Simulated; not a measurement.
# The cost of calculations on InAl15N16

The system is a periodic cell of composition InAl15N16. A run at the HSE06 level (192 atoms, 1×1×1 k mesh) took 73 s, on one NVIDIA GB200 GPU and 8 threads of an Arm Neoverse V2.

Cell: 192 atoms, space group P1, edges of 12.536, 16.322 and 10.074 Å, angles of 90°, 10.74 Å³ per atom. Single point with forces, populations and analysis of states, run with an electronic-structure code. Settings: plane waves to 420 eV with PAW; a 1×1×1 k mesh; no spin polarisation. HSE06 took 73 s on one NVIDIA GB200 GPU and 8 threads of an Arm Neoverse V2. Result: gap 4.87 eV, largest force 0.156 eV/Å.

Starting cell: 192 atoms, space group P1, edges of 12.557, 16.312 and 10.055 Å, angles of 90°, 10.73 Å³ per atom. Relaxation of the atoms and part of the cell, computed with an electronic-structure code. Further output: populations. Settings: plane waves to 420 eV with PAW; a 1×1×1 shifted k mesh; no spin polarisation. PBEsol took 7.9 s on one NVIDIA GB200 GPU and 8 threads of an Arm Neoverse V2. Result: relaxed volume 10.74 Å³/atom, gap 4.54 eV.

The HSE06 run was launched with `dft run in.yaml --threads 8 --pin off --max-ram 118750MiB --runs-dir r --events-out ev --progress --plain --backend cuda --devices 0, --max-vram 170GiB`.

Times are wall-clock times, each measured once on a host shared with other jobs, which makes it rough. Other jobs may have used the GPU too. The program was a development build of December 2026, and later builds may differ in speed. Gaps are read on the k mesh, which can miss the band edges. Results belong to these settings; their convergence is not shown here.
